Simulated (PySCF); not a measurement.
C6H8O2 at 2 levels of theory: results, times and hardware

C6H8O2 (SMILES CC#CC(=O)OCC) has 16 atoms, and is taken here as neutral and with spin multiplicity 1. An NMR calculation at the PBE0/pcSseg-1 level (176 basis functions) finished in 38 s in PySCF, on 1 thread of an Intel Xeon at 2.5 GHz. Every run below took under five minutes.

Neighbour distances: C–O 1.20 to 1.43 Å, C–C 1.21 to 1.51 Å, C–H 1.10 Å. NMR calculations, run with PySCF 2.14.0 (with in-house routines). Settings: pcSseg-1 (176 functions); density fitting. Hardware for each run: 1 thread of an Intel Xeon at 2.5 GHz.

Method   Mean C shielding (ppm)  Mean H shielding (ppm)  HOMO–LUMO gap (eV)  Wall time  Notes
PBE0     116.8                   29.04                   6.83                38 s
ωB97X-D  115.9                   29.05                   10.52               1.8 min    continuum solvent, chloroform; also field gradients and fields on a grid

No ratio is drawn from the two times, since the runs differ in settings.

Times are wall-clock times, each measured once on a shared host, where other jobs can slow it. Results belong to these settings; their convergence is not shown here.
